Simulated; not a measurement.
# What PBEsol and r²SCAN cost for WO2

The system is a crystal of composition WO2. A relaxation of cell and atoms at the r²SCAN level (9 atoms, 12×12×1 k mesh) finished in 98 s, on 2 threads of an Arm Neoverse V1.

Starting cell: 9 atoms, space group P-6m2, edges of 2.729, 2.729 and 24.615 Å, angles of 90°, 90° and 120°, 17.64 Å³ per atom. Relaxation of cell and atoms, computed with an electronic-structure code. Settings: plane waves to 500 eV with PAW; a 12×12×1 k mesh; no spin polarisation. r²SCAN took 98 s on 2 threads of an Arm Neoverse V1. Result: relaxed volume 18.01 Å³/atom, gap 1.30 eV.

Starting cell: 9 atoms, space group P-6m2, edges of 2.699, 2.699 and 24.319 Å, angles of 90°, 90° and 120°, 17.04 Å³ per atom. Relaxation of cell and atoms, run with an electronic-structure code. Settings: plane waves to 420 eV with PAW; a 12×12×1 k mesh; no spin polarisation. PBEsol took 60 s on 2 threads of an Arm Neoverse V2. Result: relaxed volume 18.24 Å³/atom, gap 1.25 eV.

The r²SCAN run was launched with `dft run input.yaml --threads 2 --pin off --max-ram 5120MiB --backend cpu --events-out ev --progress --plain --runs-dir out`.

Each time is the wall time of a single run on a shared host, where other jobs can slow it. The times of the program are those of a development build of December 2026. Gaps are read on the k mesh, which can miss the band edges. The results hold for the settings shown, and need not be converged.
